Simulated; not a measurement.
# How long does CCSD(T) take for C2H11AlGeSi?

C2H11AlGeSi (SMILES [SiH3][CH2][AlH][CH2][GeH3]) has 16 atoms, and is taken here as neutral and with spin multiplicity 1. A run at the CCSD(T)/def2-SVP level (151 basis functions) needed 76 s, on 2 threads of an Intel Xeon at 2.5 GHz (Skylake/Cascade Lake). Every run below took under five minutes.

Neighbour distances include: Ge–C 1.96 Å, Si–C 1.88 Å, Al–C 1.95 to 1.96 Å, Ge–H 1.54 Å. Single points, run with an electronic-structure code. Each run used 2 threads of an Intel Xeon at 2.5 GHz (Skylake/Cascade Lake).
- MP2 (def2-TZVPP, 348 functions; 21 frozen orbitals): 45 s; energy −2689.23734 hartree, correlation energy −0.83117 hartree
- CCSD(T) (def2-SVP, 151 functions; 21 frozen orbitals): 76 s; energy −2688.65474 hartree, correlation energy −0.78702 hartree

No cost ratio is given, since the runs differ in settings.

Another geometry was used too. Neighbour distances include: Ge–C 1.97 Å, Si–C 1.91 Å, Al–C 1.98 to 1.99 Å, Ge–H 1.50 to 1.51 Å. Single point, computed with an electronic-structure code. Settings: def2-SVP (151 functions); no search from other starts. r²SCAN-D4 took 7.2 s on 2 threads of an Intel Xeon at 2.5 GHz (Skylake/Cascade Lake). Result: energy −2691.14508 hartree, HOMO–LUMO gap 5.09 eV.

The CCSD(T)/def2-SVP run was launched with `dft run input.yaml --threads 2 --pin off --max-ram 5220MiB --events-out events.jsonl --progress --plain --runs-dir runs`.

Each time is the wall time of a single run on a shared host, where other jobs can slow it. The program was a development build of December 2026, and later builds may differ in speed. Unless noted, its times include a search for a lower state from other starts. The results hold for the settings shown, and need not be converged.
